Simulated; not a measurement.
# B7NH9: results and run times by method

B7NH9 has 17 atoms, and is taken here with a charge of −1 and with spin multiplicity 1. A run at the CCSD(T)/def2-SVPD level (232 basis functions) took 7.9 min, on 4 threads of an Intel Xeon at 2.5 GHz, building on an earlier run. Every run below took under ten minutes.

Neighbour distances: B–N 1.61 Å, B–B 1.68 to 1.83 Å, N–H 1.03 Å, B–H 1.22 Å. Single points, computed with an electronic-structure code. Settings: no search from other starts. Each run used 4 threads of an Intel Xeon at 2.5 GHz.

| Method | Basis | Energy (hartree) | Correlation energy (hartree) | HOMO–LUMO gap (eV) | Wall time | Notes |
| --- | --- | --- | --- | --- | --- | --- |
| PBE-D4 | def2-SVPD (232 functions) | −233.73082 | – | 2.06 | 6.5 s | started from an earlier run |
| r²SCAN-D4 | def2-TZVPD (377 functions) | −234.15827 | – | 2.54 | 16 s | started from an earlier run |
| HF | 6-31G (90 functions) | −232.35152 | – | 10.98 | 1.6 s |  |
| B3LYP-D4 | 6-31G (90 functions) | −234.16723 | – | 4.29 | 3.4 s |  |
| HSE06-D4 | def2-TZVPD (377 functions) | −233.99233 | – | 2.71 | 22 s | started from an earlier run |
| PBE0-D4 | def2-SVPD (232 functions) | −233.78689 | – | 3.82 | 9.5 s | started from an earlier run |
| RPA@PBE | def2-SVPD (232 functions) | −233.74694 | −1.47778 | – | 17 s | 8 frozen orbitals; started from an earlier run |
| CCSD(T) | def2-SVPD (232 functions) | −233.31983 | −1.00300 | – | 7.9 min | 8 frozen orbitals; started from an earlier run |

On like hardware and at like settings, B3LYP-D4/6-31G took about 2.1 times as long as HF/6-31G. No ratio to HF/6-31G is drawn for the other higher levels, since the runs differ in settings.

The CCSD(T)/def2-SVPD run was launched with `dft run in.yaml --threads 4 --pin off --events-out ev --progress --plain --max-ram 4787MiB`.

Times are wall-clock times, each measured once on a shared host, where other jobs can slow it. The program was a development build of December 2026, and later builds may differ in speed. Results belong to these settings; their convergence is not shown here.
